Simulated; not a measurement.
# How long does r²SCAN take for Li2Au3Si2?

The system is a crystal of composition Li2Au3Si2. A run at the r²SCAN level (7 atoms, 8×8×6 k mesh) needed 38 s, on 1 thread of an Intel Xeon 6975P-C (Granite Rapids). Every run below took under five minutes.

Cell: 7 atoms, space group C2/m, edges of 5.584, 5.584 and 5.913 Å, angles of 108.1°, 108.1° and 45.4°, 17.67 Å³ per atom. Single points with forces and stress, computed with an electronic-structure code. Settings: an 8×8×6 k mesh; no spin polarisation. Hardware for each run: 1 thread of an Intel Xeon 6975P-C (Granite Rapids).
- PBE (plane waves to 420 eV with PAW; also bands on a path, DOS, Bader charges, populations and fields on a grid): 2.3 min; no gap, pressure 0.0 GPa, largest force 0.003 eV/Å
- r²SCAN (plane waves to 500 eV with PAW): 38 s; no gap, pressure −1.8 GPa, largest force 0.187 eV/Å

No cost ratio is given, since the runs differ in settings.

The r²SCAN run was launched with `dft run input.yaml --threads 1 --pin off --max-ram 2560MiB --backend cpu --events-out ev --progress --plain --runs-dir out`.

Times are wall-clock times, each measured once on a shared host, where other jobs can slow it. The program was a development build of December 2026, and later builds may differ in speed. Results belong to these settings; their convergence is not shown here.
